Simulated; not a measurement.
C2H6ClNSi at 11 levels of theory: results, times and hardware

C2H6ClNSi (SMILES N=CC([SiH3])Cl) has 11 atoms, and is taken here as neutral and with spin multiplicity 1. A run at the CCSD(T)/def2-TZVPP level (261 basis functions) needed 2.9 min, on 4 threads of an Arm Neoverse V2. Every run below took under five minutes.

Neighbour distances include: C–Cl 1.79 Å, Si–C 1.90 Å, C–N 1.26 Å, C–C 1.49 Å. Single points, run with an electronic-structure code. Each one ran with 4 threads of an Arm Neoverse V2.

Method     Basis                       Energy (hartree)  Correlation energy (hartree)  HOMO–LUMO gap (eV)  Dipole (D)  Wall time  Notes
LDA        def2-TZVPP (261 functions)  −880.46773        –                             4.22                –           1.6 s
BLYP-D4    def2-TZVPP (261 functions)  −884.27052        –                             4.40                –           2.5 s
B97M-V     def2-TZVPP (261 functions)  −884.11126        –                             5.13                –           10 s
r²SCAN-D4  def2-TZVPP (261 functions)  −884.17750        –                             4.87                1.96        6.0 s      also forces
HSE06-D4   def2-TZVPP (261 functions)  −883.86259        –                             6.10                –           4.1 s
PBE0-D4    def2-TZVPP (261 functions)  −883.88504        –                             6.89                –           3.9 s
ωB97X-V    def2-TZVPP (261 functions)  −884.15954        –                             11.62               –           9.5 s
B2PLYP     def2-TZVPP (261 functions)  −883.94537        –                             –                   –           7.0 s      13 frozen orbitals
MP2        def2-QZVPP (491 functions)  −883.09747        −0.91191                      –                   –           29 s       13 frozen orbitals
RPA@PBE    def2-TZVPP (261 functions)  −883.52097        −1.42486                      –                   –           7.0 s      13 frozen orbitals
CCSD(T)    def2-TZVPP (261 functions)  −883.09902        −0.94131                      –                   –           2.9 min    13 frozen orbitals

On like hardware and at like settings, B2PLYP/def2-TZVPP took about 4.5 times as long as LDA/def2-TZVPP, RPA@PBE/def2-TZVPP about 4.5 times and CCSD(T)/def2-TZVPP about 110 times. No ratio to LDA/def2-TZVPP is drawn for r²SCAN-D4/def2-TZVPP or MP2/def2-QZVPP, since the runs differ in settings.

The CCSD(T)/def2-TZVPP run was launched with:
    dft run in.yaml --threads 4 --pin off --events-out ev --progress --plain --max-ram 10444MiB

Times are wall-clock times, each measured once on a shared host, where other jobs can slow it. The times of the program are those of a development build of December 2026. Unless noted, its times include a search for a lower state from other starts. The results hold for the settings shown, and need not be converged.
